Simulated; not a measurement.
# How long does revPBE0 take for MoNH3SO2?

MoNH3SO2 (SMILES [NH2][Mo](=[O])([OH])=[S]) has 8 atoms, and is taken here as neutral and with spin multiplicity 3, which need not be its ground state. A run at the revPBE0-D4/def2-mTZVP level (131 basis functions) needed 11 s, on 4 threads of an Intel Xeon Platinum 8581C (Emerald Rapids).

Neighbour distances include: Mo–S 2.12 Å, Mo–O 1.67 to 1.87 Å, Mo–N 1.91 Å, O–H 0.96 Å. Single points with forces, run with an electronic-structure code. Settings: unrestricted; core potential. Hardware for each run: 4 threads of an Intel Xeon Platinum 8581C (Emerald Rapids).
- B97M-V (def2-SVP, 106 functions): 7.5 s; energy −673.00334 hartree, dipole 3.26 D
- r²SCAN-D3(BJ)-ATM (def2-TZVPP, 233 functions): 39 s; energy −673.50839 hartree, dipole 3.16 D

No ratio is drawn from the two times, since the runs differ in settings.

Another geometry was used too. Neighbour distances: Mo–S 1.99 Å, Mo–O 1.55 to 1.64 Å, Mo–N 2.09 Å, N–H 1.13 to 1.18 Å. No bond of normal length joins MoNH2SO2 and H, which come within 1.29 Å. The geometry need not be a minimum. Single point with forces, computed with an electronic-structure code. Settings: def2-mTZVP (131 functions); unrestricted; core potential. revPBE0-D4 took 11 s on 4 threads of an Intel Xeon Platinum 8581C (Emerald Rapids). Result: energy −673.17677 hartree, dipole 5.40 D.

The revPBE0-D4/def2-mTZVP run was launched with `dft run in.yaml --threads 4 --pin off --events-out ev --progress --plain --max-ram 10444MiB`.

Each time is the wall time of a single run on a shared host, where other jobs can slow it. The times of the program are those of a development build of December 2026. Unless noted, its times include a search for a lower state from other starts. Results belong to these settings; their convergence is not shown here.
